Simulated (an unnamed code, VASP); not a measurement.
# Timings for Be10Zn10O20: HSE06 and more

The system is an interface cell of composition Be10Zn10O20. A run at the HSE06 level (40 atoms, 3×4×1 k mesh) finished in 33 s in the unnamed code, on one NVIDIA H100 GPU and 4 threads of an AMD EPYC 7R13 (Zen 3).

Cell: 40 atoms, edges of 4.347, 2.693 and 28.432 Å, angles of 90°. Single points with forces, populations and analysis of states, computed with the unnamed code. Settings: a 3×4×1 k mesh; no spin polarisation. Each run used one NVIDIA H100 GPU and 4 threads of an AMD EPYC 7R13 (Zen 3).

| Method | Basis | Gap (eV) | Largest force (eV/Å) | Wall time |
| --- | --- | --- | --- | --- |
| r²SCAN | PAW, 500 eV | 1.41 | 0.051 | 5.3 s |
| HSE06 | PAW, 420 eV | 2.57 | 0.101 | 33 s |

No cost ratio is given, since the runs differ in settings.

The cell is the same as above. Single point with forces, stress and fields on a grid, computed with VASP 6.6.1. Settings: plane waves to 520 eV with PAW (Be, O, Zn); a 4×6×1 k mesh; no spin polarisation. PBEsol result: gap 0.83 eV, largest force 0.084 eV/Å.

The HSE06 run was launched with `dft run in.yaml --threads 4 --pin off --max-ram 42750MiB --runs-dir r --events-out ev --progress --plain --backend cuda --devices 0, --max-vram 37GiB`.

Times are wall-clock times, each measured once on a host shared with other jobs, which makes it rough. Other jobs may have used the GPU too. The times of the unnamed code are those of a development build of December 2026. Gaps lie between the cell's highest filled and lowest empty level on the k mesh. The results hold for the settings shown, and need not be converged.
